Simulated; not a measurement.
# Timings for CdSi15C16: PBE, HSE06 and more

The system is a supercell of composition CdSi15C16 with a charge of −1 per cell. A run at the HSE06 level (32 atoms, 1×1×1 shifted k mesh) needed 20 s, on one NVIDIA H100 GPU and 2 threads of an AMD EPYC 7R13 (Zen 3), building on an earlier run. Every run below took under a minute.

Cell: 32 atoms, edges of 7.586 Å, angles of 109.5°, 10.50 Å³ per atom. Single points with forces, computed with an electronic-structure code. Settings: a 1×1×1 shifted k mesh; spin-polarised; total moment held. Hardware for each run: one NVIDIA H100 GPU and 2 threads of an AMD EPYC 7R13 (Zen 3).

| Method | Basis | Gap (eV) | Largest force (eV/Å) | Net moment (μB) | Wall time | Notes |
| --- | --- | --- | --- | --- | --- | --- |
| PBE | PAW (an earlier set), 550 eV | 0.10 | 0.017 | 1.00 | 3.1 s |  |
| r²SCAN | PAW (an earlier set), 500 eV | 0.31 | 0.123 | 1.00 | 3.0 s |  |
| HSE06 | PAW (an earlier set), 420 eV | – | 0.192 | – | 20 s | started from an earlier run; also populations, field gradients and analysis of states |

No ratio to PBE is drawn for r²SCAN or HSE06, since the runs differ in settings. At one k point in this cell, the results of HSE06 may be off.

Each time is the wall time of a single run on a host shared with other jobs, which makes it rough. Other jobs may have used the GPU too. The times of the program are those of a development build of December 2026. With spin, its times can include a search for a lower state. Gaps lie between the cell's highest filled and lowest empty level on the k mesh. The 1×1×1 mesh is coarse, and a denser one would cost more. Results belong to these settings; their convergence is not shown here.
